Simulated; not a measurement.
Timings for COSi: PBE, CCSD(T) and more

COSi has 3 atoms, and is taken here as neutral and with spin multiplicity 1. A run at the CCSD(T)/def2-QZVPP level (184 basis functions) took 40 s, on 1 thread of an Intel Xeon Platinum 8259CL (Cascade Lake). Every run below took under a minute.

Neighbour distances: Si–C 1.81 Å, C–O 1.15 Å. Single points, run with an electronic-structure code.

Method    Basis                       Energy (hartree)  Correlation energy (hartree)  Wall time  Hardware                                             Notes
PBE       cc-pVDZ (46 functions)      −402.47813        –                             6.5 s      1 thread, Arm Neoverse V1                            unrestricted
revPBE    cc-pVDZ (46 functions)      −402.66142        –                             6.5 s      1 thread, Arm Neoverse V1                            unrestricted
r²SCAN    cc-pVDZ (46 functions)      −402.66248        –                             13 s       1 thread, Arm Neoverse V1                            unrestricted
HF        cc-pVDZ (46 functions)      −401.59989        –                             1.3 s      1 thread, Arm Neoverse V1                            unrestricted
B3LYP     cc-pVDZ (46 functions)      −402.76159        –                             5.0 s      1 thread, Arm Neoverse V1                            unrestricted
PBE0      cc-pVDZ (46 functions)      −402.49603        –                             4.8 s      1 thread, Arm Neoverse V1                            unrestricted
ωB97M-V   cc-pVDZ (46 functions)      −402.69367        –                             17 s       1 thread, Arm Neoverse V1                            unrestricted
B2PLYP    cc-pVDZ (46 functions)      −402.52088        –                             5.0 s      1 thread, Arm Neoverse V1                            7 frozen orbitals; unrestricted
MP2       STO-3G (19 functions)       −396.85140        −0.17103                      0.18 s     1 thread, Arm Neoverse V1                            7 frozen orbitals; also forces
RPA@PBE   cc-pVDZ (46 functions)      −402.14562        −0.57314                      9.5 s      1 thread, Arm Neoverse V1                            7 frozen orbitals; unrestricted
CCSD(T)   cc-pVDZ (46 functions)      −401.97702        −0.41144                      0.48 s     1 thread, Arm Neoverse V1                            7 frozen orbitals; no search from other starts; density fitting
CCSD(T)   def2-QZVPP (184 functions)  −402.15305        −0.53002                      40 s       1 thread, Intel Xeon Platinum 8259CL (Cascade Lake)  7 frozen orbitals
CCSDT     cc-pVDZ (46 functions)      −401.97984        −0.41419                      14 s       1 thread, Arm Neoverse V1                            7 frozen orbitals
CCSDT(Q)  cc-pVDZ (46 functions)      −401.98399        −0.41834                      13 s       1 thread, Arm Neoverse V1                            7 frozen orbitals

No ratio to PBE/cc-pVDZ is drawn for the higher levels, because of different hardware or settings or searches for a lower state. ⟨S²⟩ of the unrestricted determinant reaches 1.03, against 0.00 for a pure spin state.

The CCSD(T)/def2-QZVPP run was launched with:
    dft run in.yaml --threads 1 --pin off --events-out ev --progress --plain --max-ram 2393MiB

Times are wall-clock times, each measured once on a shared host, where other jobs can slow it. The program was a development build of December 2026, and later builds may differ in speed. Unless noted, its times include a search for a lower state from other starts. The results hold for the settings shown, and need not be converged.
